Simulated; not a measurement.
# Timings for MgZr32O64: r²SCAN and HSE06

The system is a supercell of composition MgZr32O64. A run at the HSE06 level (97 atoms, 1×1×1 shifted k mesh) finished in 34 s, on one NVIDIA GB200 GPU and 8 threads of an Arm Neoverse V2.

Cell: 97 atoms, edges of 10.256, 10.423 and 10.590 Å, angles of 90°, 99.6° and 90°, 11.51 Å³ per atom. Single points with forces, populations and analysis of states, computed with an electronic-structure code. Settings: a 1×1×1 shifted k mesh; no spin polarisation; symmetry off. Each run used one NVIDIA GB200 GPU and 8 threads of an Arm Neoverse V2.

| Method | Basis | Gap (eV) | Largest force (eV/Å) | Wall time |
| --- | --- | --- | --- | --- |
| r²SCAN | PAW, 500 eV | 0.13 | 0.182 | 4.3 s |
| HSE06 | PAW, 420 eV | 0.38 | 0.290 | 34 s |

No ratio is drawn from the two times, since the runs differ in settings. At one k point in this cell, the results of HSE06 may be off.

The HSE06 run was launched with `dft run in.yaml --threads 8 --pin off --max-ram 118750MiB --runs-dir r --events-out ev --progress --plain --backend cuda --devices 0, --max-vram 170GiB`.

Times are wall-clock times, each measured once on a shared host, where other jobs can slow it. Other jobs may have used the GPU too. The program was a development build of December 2026, and later builds may differ in speed. Gaps lie between the cell's highest filled and lowest empty level on the k mesh. Results belong to these settings; their convergence is not shown here.
